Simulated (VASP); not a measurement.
What PBE and r²SCAN cost for AgCu15O8

The system is a supercell of composition AgCu15O8. A run at the r²SCAN level (24 atoms, 3×3×3 k mesh) took 29 min in VASP, with 1 MPI rank on an AMD EPYC 7R13 (Zen 3).

Cell: 24 atoms, edges of 7.379 Å, angles of 109.5°, 12.88 Å³ per atom. Single points with forces and stress, run with VASP 6.6.1. Settings: a 3×3×3 k mesh; no spin polarisation.

Method  Basis                    Gap (eV)  Pressure (GPa)  Largest force (eV/Å)  Wall time  Hardware                                             Notes
PBE     PAW (Ag, Cu, O), 520 eV  0.53      6.9             0.079                 61 s       1 × NVIDIA H100 + 1 MPI rank, AMD EPYC 7R13 (Zen 3)
r²SCAN  PAW (Ag, Cu, O), 580 eV  0.76      2.6             0.031                 29 min     1 MPI rank, AMD EPYC 7R13 (Zen 3)                    also field gradients

No cost ratio is given, since the runs differ in hardware and settings. The time of r²SCAN includes a first step with PBE, which took 7.5 min.

Each step of the r²SCAN run was launched with:
    mpirun -np 1 vasp_std > vasp.out

Each time is the wall time of a single run on a shared host, where other jobs can slow it. Other jobs may have used the GPU too. Gaps lie between the cell's highest filled and lowest empty level on the k mesh. The results hold for the settings shown, and need not be converged.
